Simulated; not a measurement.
# How long does PBE0 take for Ir2O2?

Ir2O2 has 4 atoms, and is taken here as neutral and with spin multiplicity 3, which need not be its ground state. A run at the PBE0-D4/def2-TZVP level (142 basis functions) finished in 12 s, on 4 threads of an Intel Xeon at 2.5 GHz. Every run below took under a minute.

Neighbour distances: Ir–Ir 2.32 Å, Ir–O 1.66 to 1.99 Å. Single points, computed with an electronic-structure code. Settings: def2-TZVP (142 functions); unrestricted; no search from other starts; core potential. Each run used 4 threads of an Intel Xeon at 2.5 GHz.
- PBE-D4 (started from an earlier run): 3.8 s; energy −359.13876 hartree
- r²SCAN-D4 (started from an earlier run): 9.1 s; energy −359.19338 hartree
- PBE0-D4: 12 s; energy −358.95825 hartree

No ratio to PBE-D4 is drawn for r²SCAN-D4 or PBE0-D4, because of different settings or a start from an earlier run.

The PBE0-D4 run was launched with `dft run in.yaml --threads 4 --pin off --events-out ev --progress --plain --max-ram 3916MiB`.

Each time is the wall time of a single run on a shared host, where other jobs can slow it. The program was a development build of December 2026, and later builds may differ in speed. The results hold for the settings shown, and need not be converged.
